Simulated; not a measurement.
# CB2O at 2 levels of theory: results, times and hardware

CB2O (SMILES [B+]=[B-]=C=O) has 4 atoms, and is taken here as neutral and with spin multiplicity 1. A run at the r²SCAN-D4/def2-SVP level (56 basis functions) needed 5.7 s, on 1 thread of an Intel Xeon 6975P-C (Granite Rapids). Every run below took under ten seconds.

Neighbour distances: C–O 1.17 Å, B–C 1.40 Å, B–B 1.42 Å. Single points, run with an electronic-structure code. Each one ran with 1 thread of an Intel Xeon 6975P-C (Granite Rapids).

| Method | Basis | Energy (hartree) | Wall time | Notes |
| --- | --- | --- | --- | --- |
| r²SCAN-D4 | def2-SVP (56 functions) | −162.55237 | 5.7 s | no search from other starts |
| HF | STO-3G (20 functions) | −159.62432 | 0.34 s |  |

No cost ratio is given, since the runs differ in settings.

The r²SCAN-D4/def2-SVP run was launched with `dft run input.yaml --threads 1 --pin off --max-ram 2610MiB --events-out events.jsonl --progress --plain --runs-dir runs`.

Times are wall-clock times, each measured once on a host shared with other jobs, which makes it rough. The program was a development build of December 2026, and later builds may differ in speed. Unless noted, its times include a search for a lower state from other starts. Results belong to these settings; their convergence is not shown here.
